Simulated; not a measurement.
# Timings for C4H6ClGeN: r²SCAN, CCSD(T) and more

C4H6ClGeN (SMILES Clc1cc[n]([GeH3])c1) has 13 atoms, and is taken here as neutral and with spin multiplicity 1. A run at the CCSD(T)/def2-SVP level (150 basis functions) took 65 s, on 2 threads of an Arm Neoverse V2.

Neighbour distances include: Ge–N 1.88 Å, C–Cl 1.73 Å, C–N 1.38 Å, C–C 1.38 to 1.42 Å. Single points, computed with an electronic-structure code. Each run used 2 threads of an Arm Neoverse V2.

| Method | Basis | Energy (hartree) | Correlation energy (hartree) | HOMO–LUMO gap (eV) | Dipole (D) | Wall time | Notes |
| --- | --- | --- | --- | --- | --- | --- | --- |
| PBE0 | def2-SVPD (213 functions) | −2746.77983 | – | 6.08 | 3.91 | 12 s | also forces |
| MP2 | def2-TZVPP (329 functions) | −2745.63932 | −1.28975 | – | – | 17 s | 19 frozen orbitals |
| CCSD(T) | def2-SVP (150 functions) | −2744.83524 | −1.13945 | – | – | 65 s | 19 frozen orbitals |

No ratio to PBE0/def2-SVPD is drawn for MP2/def2-TZVPP or CCSD(T)/def2-SVP, since the runs differ in settings.

Another geometry was used too. Neighbour distances include: Ge–N 1.84 Å, C–Cl 1.72 Å, C–N 1.37 Å, C–C 1.36 to 1.41 Å. Single point, run with an electronic-structure code. Settings: def2-SVP (150 functions); no search from other starts. r²SCAN-D4 took 3.3 s on 2 threads of an Arm Neoverse V2. Result: energy −2747.26138 hartree, HOMO–LUMO gap 5.00 eV.

The CCSD(T)/def2-SVP run was launched with `dft run input.yaml --threads 2 --pin off --max-ram 5220MiB --events-out events.jsonl --progress --plain --runs-dir runs`.

Each time is the wall time of a single run on a host shared with other jobs, which makes it rough. The times of the program are those of a development build of December 2026. Unless noted, its times include a search for a lower state from other starts. Results belong to these settings; their convergence is not shown here.
